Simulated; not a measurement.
# What PBE and r²SCAN cost for CuSn31O63

The system is a supercell of composition CuSn31O63 with a charge of −1 per cell. A run at the r²SCAN level (95 atoms, 1×1×1 k mesh) needed 16 s, on one NVIDIA H100 GPU and 4 threads of an AMD EPYC 7R13 (Zen 3).

Cell: 95 atoms, edges of 11.626, 11.626 and 13.654 Å, angles of 54°, 54° and 71.9°, 12.71 Å³ per atom. Single points with forces, run with an electronic-structure code. Settings: a 1×1×1 k mesh; spin-polarised; total moment held. Each one ran with one NVIDIA H100 GPU and 4 threads of an AMD EPYC 7R13 (Zen 3).
- PBE (plane waves to 420 eV with PAW (an earlier set); started from an earlier run): 8.8 s; gap 0.13 eV, largest force 0.007 eV/Å, net moment 2.00 μB
- r²SCAN (plane waves to 500 eV with PAW (an earlier set)): 16 s; gap 0.14 eV, largest force 0.642 eV/Å, net moment 2.00 μB

No ratio is drawn from the two times, since the runs differ in settings.

Each time is the wall time of a single run on a shared host, where other jobs can slow it. Other jobs may have used the GPU too. The program was a development build of December 2026, and later builds may differ in speed. With spin, its times can include a search for a lower state. Gaps lie between the cell's highest filled and lowest empty level on the k mesh. Results belong to these settings; their convergence is not shown here.
